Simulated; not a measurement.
# CH2AlPSn: results and run times by method

CH2AlPSn (SMILES [CH]1=[Sn]2[AlH][P]12) has 6 atoms, and is taken here as neutral and with spin multiplicity 1. A run at the r²SCAN-D4/def2-SVP level (86 basis functions) needed 2.6 s, on 1 thread of an Arm Neoverse V2. Every run below took under ten seconds.

Neighbour distances include: Sn–P 2.89 Å, Al–Sn 2.53 Å, Sn–C 2.24 Å, Al–P 2.47 Å. Single points, computed with an electronic-structure code. Each run used 1 thread of an Arm Neoverse V2.

| Method | Basis | Energy (hartree) | Wall time | Notes |
| --- | --- | --- | --- | --- |
| r²SCAN-D4 | def2-SVP (86 functions) | −837.13713 | 2.6 s | no search from other starts; core potential |
| HF | STO-3G (52 functions) | −6577.65751 | 0.64 s |  |

No cost ratio is given, since the runs differ in settings.

The r²SCAN-D4/def2-SVP run was launched with `dft run input.yaml --threads 1 --pin off --max-ram 2610MiB --events-out events.jsonl --progress --plain --runs-dir runs`.

Times are wall-clock times, each measured once on a shared host, where other jobs can slow it. The times of the program are those of a development build of December 2026. Unless noted, its times include a search for a lower state from other starts. The results hold for the settings shown, and need not be converged.
